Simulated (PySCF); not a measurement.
# C3H5SSi: results and run times by method

C3H5SSi (SMILES C#CCS[SiH2-]) has 10 atoms, and is taken here with a charge of −1 and with spin multiplicity 1. A TDDFT calculation at the PBE0/def2-SVPD level (151 basis functions) finished in 14 s in PySCF, on 1 thread of an Arm Neoverse V1. Every run below took under a minute.

Neighbour distances include: Si–S 2.22 Å, C–S 1.84 Å, C–C 1.20 to 1.44 Å, Si–H 1.48 Å. TDDFT calculations with polarisability, run with PySCF 2.14.0 (with in-house routines). Settings: density fitting. Hardware for each run: 1 thread of an Arm Neoverse V1.
- KT3 (6-31G*, 88 functions; 6 singlets and 5 triplets; Tamm–Dancoff; continuum solvent, acetone): 5.0 s; lowest singlet excitation 3.67 eV, HOMO–LUMO gap 3.58 eV
- PBE0 (def2-SVPD, 151 functions; 6 singlets and 2 triplets; also fields on a grid): 14 s; lowest singlet excitation 3.39 eV, HOMO–LUMO gap 4.30 eV

No cost ratio is given, since the runs differ in settings.

Each time is the wall time of a single run on a shared host, where other jobs can slow it. Results belong to these settings; their convergence is not shown here.
